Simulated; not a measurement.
# How long does CCSDTQ take for C2HGa?

C2HGa has 4 atoms, and is taken here as neutral and with spin multiplicity 1. A run at the CCSDTQ/cc-pVDZ level (60 basis functions) needed 15 s, on one NVIDIA H100 GPU and 2 threads of an AMD EPYC 7R13 (Zen 3). Every run below took under a minute.

Neighbour distances: Ga–C 2.02 Å, C–C 1.22 Å, C–H 1.07 Å. Single points, computed with an electronic-structure code.

| Method | Basis | Energy (hartree) | Correlation energy (hartree) | HOMO–LUMO gap (eV) | Dipole (D) | Wall time | Hardware | Notes |
| --- | --- | --- | --- | --- | --- | --- | --- | --- |
| PBE | cc-pVDZ (60 functions) | −2001.16706 | – | 3.25 | – | 0.68 s | 1 thread, AMD EPYC 7R13 (Zen 3) |  |
| r²SCAN | cc-pVDZ (60 functions) | −2001.49394 | – | – | 0.41 | 1.7 s | 1 thread, AMD EPYC 7R13 (Zen 3) | also forces |
| HF | cc-pVDZ (60 functions) | −1999.47360 | – | – | – | 1.7 s | 1 thread, AMD EPYC 7R13 (Zen 3) | unrestricted |
| B3LYP | cc-pVDZ (60 functions) | −2001.61541 | – | – | – | 1.1 s | 1 thread, AMD EPYC 7R13 (Zen 3) |  |
| BHLYP | cc-pVDZ (60 functions) | −2001.49026 | – | – | – | 1.2 s | 1 thread, AMD EPYC 7R13 (Zen 3) |  |
| PBE0 | cc-pVDZ (60 functions) | −2001.20789 | – | 4.99 | 0.29 | 1.3 s | 1 thread, AMD EPYC 7R13 (Zen 3) | also forces |
| B2PLYP | cc-pVDZ (60 functions) | −2001.06738 | – | – | – | 1.6 s | 1 thread, AMD EPYC 7R13 (Zen 3) | 16 frozen orbitals |
| RPA@PBE | cc-pVDZ (60 functions) | −1999.91598 | −0.47515 | – | – | 1.2 s | 1 thread, AMD EPYC 7R13 (Zen 3) | 16 frozen orbitals |
| CCSD(T) | cc-pVDZ (60 functions) | −1999.80027 | −0.32667 | – | – | 2.3 s | 1 thread, AMD EPYC 7R13 (Zen 3) | 16 frozen orbitals; also forces |
| CCSD(T) | cc-pVTZ (117 functions) | −1999.95068 | −0.38483 | – | – | 18 s | 1 thread, AMD EPYC 7R13 (Zen 3) | 16 frozen orbitals; also forces |
| BCCD(T) | cc-pVDZ (60 functions) | −1999.80030 | −0.32670 | – | – | 1.4 s | 1 thread, AMD EPYC 7R13 (Zen 3) | 16 frozen orbitals |
| CCSDT(Q) | cc-pVDZ (60 functions) | −1999.80209 | −0.32849 | – | – | 13 s | 1 thread, AMD EPYC 7R13 (Zen 3) | 16 frozen orbitals |
| CCSDTQ | cc-pVDZ (60 functions) | −1999.80194 | −0.32834 | – | – | 15 s | 1 × NVIDIA H100 + 2 threads, AMD EPYC 7R13 (Zen 3) | 16 frozen orbitals |

With matching settings and hardware, RPA@PBE/cc-pVDZ took about 1.1 times as long as B3LYP/cc-pVDZ, BCCD(T)/cc-pVDZ about 1.3 times and CCSDT(Q)/cc-pVDZ about 12 times. No ratio to B3LYP/cc-pVDZ is drawn for CCSD(T)/cc-pVDZ, CCSD(T)/cc-pVTZ or CCSDTQ/cc-pVDZ, since the runs differ in hardware or settings. CCSDTQ/cc-pVDZ lies 1.67 millihartree below CCSD(T)/cc-pVDZ.

The CCSDTQ/cc-pVDZ run was launched with `dft run in.yaml --threads 2 --pin off --events-out ev --progress --plain --max-ram 23808MiB --backend cuda --devices 0, --max-vram 18GiB`.

Times are wall-clock times, each measured once on a host shared with other jobs, which makes it rough. Other jobs may have used the GPU too. The times of the program are those of a development build of December 2026. Unless noted, its times include a search for a lower state from other starts. The results hold for the settings shown, and need not be converged.
